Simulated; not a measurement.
# What PBE and CCSD(T) cost for CH7GeNSi

CH7GeNSi (SMILES N=[C]([SiH3])[GeH3]) has 11 atoms, and is taken here as neutral and with spin multiplicity 1. A run at the CCSD(T)/def2-TZVPP level (250 basis functions) finished in 1.9 min, on 4 threads of an Intel Xeon Platinum 8259CL (Cascade Lake). Every run below took under five minutes.

Neighbour distances include: Ge–C 1.99 Å, Si–C 1.89 Å, C–N 1.27 Å, Ge–H 1.54 Å. Single points, computed with an electronic-structure code. Each run used 4 threads of an Intel Xeon Platinum 8259CL (Cascade Lake).

| Method | Basis | Energy (hartree) | Correlation energy (hartree) | HOMO–LUMO gap (eV) | Dipole (D) | Wall time | Notes |
| --- | --- | --- | --- | --- | --- | --- | --- |
| PBE-D4 | def2-TZVPP (250 functions) | −2462.97618 | – | 3.31 | 1.29 | 2.9 s | also forces |
| r²SCAN-D4 | def2-TZVPP (250 functions) | −2463.47014 | – | 3.70 | 1.34 | 5.5 s | also forces |
| B3LYP-D4 | def2-TZVPP (250 functions) | −2463.65287 | – | 5.24 | 1.40 | 6.5 s | also forces |
| PBE0-D4 | def2-TZVPP (250 functions) | −2463.06619 | – | 5.66 | – | 3.7 s |  |
| ωB97X-V | def2-TZVPP (250 functions) | −2463.29731 | – | 10.29 | – | 9.5 s |  |
| B2PLYP | def2-TZVPP (250 functions) | −2462.98906 | – | – | – | 7.5 s | 16 frozen orbitals |
| MP2 | def2-QZVPP (483 functions) | −2461.80059 | −1.05054 | – | – | 29 s | 16 frozen orbitals |
| CCSD(T) | def2-TZVPP (250 functions) | −2461.52419 | −0.82972 | – | – | 1.9 min | 16 frozen orbitals |

On like hardware and at like settings, r²SCAN-D4/def2-TZVPP took about 1.9 times as long as PBE-D4/def2-TZVPP, and B3LYP-D4/def2-TZVPP about 2.3 times. No ratio to PBE-D4/def2-TZVPP is drawn for the other higher levels, since the runs differ in settings.

The CCSD(T)/def2-TZVPP run was launched with `dft run in.yaml --threads 4 --pin off --events-out ev --progress --plain --max-ram 10444MiB`.

Each time is the wall time of a single run on a host shared with other jobs, which makes it rough. The times of the program are those of a development build of December 2026. Unless noted, its times include a search for a lower state from other starts. Results belong to these settings; their convergence is not shown here.
